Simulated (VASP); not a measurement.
# CsCuF3 at 2 levels of theory: results, times and hardware

The system is a crystal of composition CsCuF3. A run at the r²SCAN+U level (5 atoms, 4×4×4 shifted k mesh) needed 11 min in VASP, with 1 MPI rank on an AMD EPYC 7R13 (Zen 3).

Starting cell: 5 atoms, space group Pm-3m, edges of 4.050 Å, angles of 90°, 13.29 Å³ per atom. Relaxation of cell and atoms, computed with VASP 6.6.1. Further output: populations. Settings: plane waves to 600 eV with PAW (Cs_sv, Cu, F); a 6×6×6 k mesh; noncollinear spin. LDA+U+SOC (U = 3.46 eV on Cu) took 56 s with 4 MPI ranks on an Intel Xeon Platinum 8559C (Emerald Rapids). Result: relaxed volume 13.56 Å³/atom.

Another cell: 5 atoms, space group Pm-3m, edges of 4.217 Å, angles of 90°, 15.00 Å³ per atom. Single point with populations and fields on a grid, computed with VASP 6.6.1. Settings: plane waves to 660 eV with PAW (Cs_sv, Cu, F); a 4×4×4 shifted k mesh; spin-polarised; symmetry off. r²SCAN+U (U = 3.42 eV on Cu) took 11 min with 1 MPI rank on an AMD EPYC 7R13 (Zen 3). Result: no gap, pressure −2.4 GPa, net moment 1.00 μB.

The time of r²SCAN+U includes a first step with PBE, which took 2.2 min.

Each step of the r²SCAN+U run was launched with `mpirun -np 1 vasp_std > vasp.out`.

Times are wall-clock times, each measured once on a host shared with other jobs, which makes it rough. The results hold for the settings shown, and need not be converged.
